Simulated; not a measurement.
# SbN2H5O: results and run times by method

SbN2H5O (SMILES [NH2][Sb]([NH2])[OH]) has 9 atoms, and is taken here as neutral and with spin multiplicity 1. A run at the CCSD(T)/def2-TZVPP level (213 basis functions) needed 61 s, on 4 threads of an Intel Xeon Platinum 8488C (Sapphire Rapids). Every run below took under five minutes.

Neighbour distances: Sb–O 1.98 Å, Sb–N 2.00 to 2.02 Å, O–H 0.96 Å, N–H 1.01 Å. Single points, run with an electronic-structure code. Each one ran with 4 threads of an Intel Xeon Platinum 8488C (Sapphire Rapids).

| Method | Basis | Energy (hartree) | Correlation energy (hartree) | HOMO–LUMO gap (eV) | Dipole (D) | Wall time | Notes |
| --- | --- | --- | --- | --- | --- | --- | --- |
| LDA | def2-TZVPP (213 functions) | −426.29726 | – | 4.25 | – | 0.75 s | core potential |
| revPBE-D4 | def2-TZVPP (213 functions) | −428.12175 | – | 4.31 | – | 1.1 s | core potential |
| B97M-V | def2-TZVPP (213 functions) | −428.07111 | – | 4.72 | – | 3.4 s | core potential |
| r²SCAN-D4 | def2-TZVPP (213 functions) | −428.11297 | – | 4.78 | 1.79 | 2.3 s | core potential; also forces |
| HF | STO-3G (47 functions) | −6435.58140 | – | – | 2.27 | 0.45 s | unrestricted; also forces |
| HSE06-D4 | def2-TZVPP (213 functions) | −427.90407 | – | 5.47 | – | 1.8 s | core potential |
| PBE0-D4 | def2-TZVPP (213 functions) | −427.91523 | – | 6.23 | – | 1.4 s | core potential |
| ωB97X-V | def2-TZVPP (213 functions) | −428.03165 | – | 10.37 | – | 3.6 s | core potential |
| B2PLYP | def2-TZVPP (213 functions) | −427.77186 | – | – | – | 3.1 s | 7 frozen orbitals; core potential |
| MP2 | x2c-TZVPPall (223 functions) | −6666.03930 | −1.05158 | – | – | 3.3 s | 21 frozen orbitals |
| RPA@PBE | def2-TZVPP (213 functions) | −427.52793 | −1.53952 | – | – | 3.2 s | 7 frozen orbitals; core potential |
| CCSD(T) | def2-TZVPP (213 functions) | −427.11943 | −1.07386 | – | – | 61 s | 7 frozen orbitals; core potential |

At the same numerical settings on the same kind of machine, B2PLYP/def2-TZVPP took about 2.8 times as long as revPBE-D4/def2-TZVPP, RPA@PBE/def2-TZVPP about 2.9 times and CCSD(T)/def2-TZVPP about 55 times. No ratio to revPBE-D4/def2-TZVPP is drawn for r²SCAN-D4/def2-TZVPP or MP2/x2c-TZVPPall, since the runs differ in settings.

The CCSD(T)/def2-TZVPP run was launched with `dft run in.yaml --threads 4 --pin off --events-out ev --progress --plain --max-ram 10444MiB`.

Times are wall-clock times, each measured once on a shared host, where other jobs can slow it. The times of the program are those of a development build of December 2026. Unless noted, its times include a search for a lower state from other starts. The results hold for the settings shown, and need not be converged.
